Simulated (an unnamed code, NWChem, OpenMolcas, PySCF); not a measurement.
What PBE and CCSD(T) cost for CH5OSi

CH5OSi has 8 atoms, and is taken here with a charge of +1 and with spin multiplicity 1. A run at the CCSD(T)/def2-SVPD level (107 basis functions) took 15 min in OpenMolcas, on 1 thread of an Intel Xeon Platinum 8259CL (Cascade Lake).

Neighbour distances include: Si–O 1.65 Å, Si–C 1.84 Å, Si–H 1.48 to 1.49 Å, O–H 0.96 Å. Single points, run with OpenMolcas 26.06. Settings: def2-SVPD (107 functions).

Method   Energy (hartree)  Correlation energy (hartree)  HOMO–LUMO gap (eV)  Wall time  Hardware                                             Notes
BLYP     −405.25675        –                             0.93                2.1 min    1 thread, Arm Neoverse N1
PBE      −405.00126        –                             0.92                2.4 min    1 thread, Arm Neoverse N1
M06-L    −405.27462        –                             1.21                2.5 min    1 thread, Arm Neoverse N1
r²SCAN   −405.19766        –                             1.21                3.0 min    1 thread, Arm Neoverse N1
HF       −404.07456        –                             10.51               23 s       1 thread, Arm Neoverse N1
B3LYP    −405.31463        –                             2.51                98 s       1 thread, Arm Neoverse N1
M06-2X   −405.21291        –                             5.30                2.2 min    1 thread, Arm Neoverse N1
PBE0     −405.03178        –                             2.92                95 s       1 thread, Arm Neoverse N1
B2PLYP   −405.05277        –                             –                   90 s       1 thread, Arm Neoverse N1                            7 frozen orbitals
MP2      −404.47831        −0.40376                      –                   24 s       1 thread, Arm Neoverse N1                            7 frozen orbitals
CCSD(T)  −404.53393        −0.45938                      –                   15 min     1 thread, Intel Xeon Platinum 8259CL (Cascade Lake)  7 frozen orbitals; Cholesky decomposition

On like hardware and at like settings, PBE0 took about 0.66 times as long as PBE, B2PLYP about 0.63 times and MP2 about 0.16 times. A ratio under one can come from fewer iterations or a quieter host. No ratio to PBE is drawn for CCSD(T), since the runs differ in hardware and settings.

The geometry is the same as above. Single points, computed with PySCF 2.14.0. Settings: def2-SVPD (107 functions). Hardware for each run: 1 thread of an AMD EPYC 9R45 (Zen 5).

Method   Energy (hartree)  Correlation energy (hartree)  HOMO–LUMO gap (eV)  Notes
PBE      −405.00126        –                             0.92
r²SCAN   −405.19765        –                             1.21
PBE0     −405.03178        –                             2.92
CCSD(T)  −404.53393        −0.45938                      –                   7 frozen orbitals

The geometry is the same as above. Single points, computed with the unnamed code. Settings: def2-SVPD (107 functions). Hardware for each run: 1 thread of an Arm Neoverse V2.

Method   Energy (hartree)  Correlation energy (hartree)  HOMO–LUMO gap (eV)  Notes
PBE      −405.00126        –                             0.92
r²SCAN   −405.19766        –                             1.21
HF       −404.07456        –                             10.51
B3LYP    −405.31463        –                             2.51
B2PLYP   −405.05277        –                             –                   7 frozen orbitals
MP2      −404.47831        −0.40376                      –                   7 frozen orbitals
CCSD(T)  −404.53393        −0.45938                      –                   7 frozen orbitals

MP2 gives 88 % of the correlation energy of CCSD(T).

The geometry is the same as above. Single points, computed with NWChem 7.3.0. Settings: def2-SVPD (107 functions). Each one ran with 1 thread of an Intel Xeon 6975P-C (Granite Rapids).

Method   Energy (hartree)  Correlation energy (hartree)  HOMO–LUMO gap (eV)  Notes
PBE      −405.00126        –                             –
HF       −404.07456        –                             10.51
B3LYP    −405.31463        –                             –
MP2      −404.47831        −0.40376                      –                   7 frozen orbitals
CCSD(T)  −404.53393        −0.45938                      –                   7 frozen orbitals

On like hardware and at like settings, B3LYP took about as long as PBE. No ratio to PBE is drawn for MP2 or CCSD(T), since the runs differ in settings. MP2 gives 88 % of the correlation energy of CCSD(T).

The CCSD(T) (OpenMolcas) run was launched with:
    pymolcas run.input > run.log

Each time is the wall time of a single run on a host shared with other jobs, which makes it rough. The unnamed code was a development build of December 2026. The results hold for the settings shown, and need not be converged.
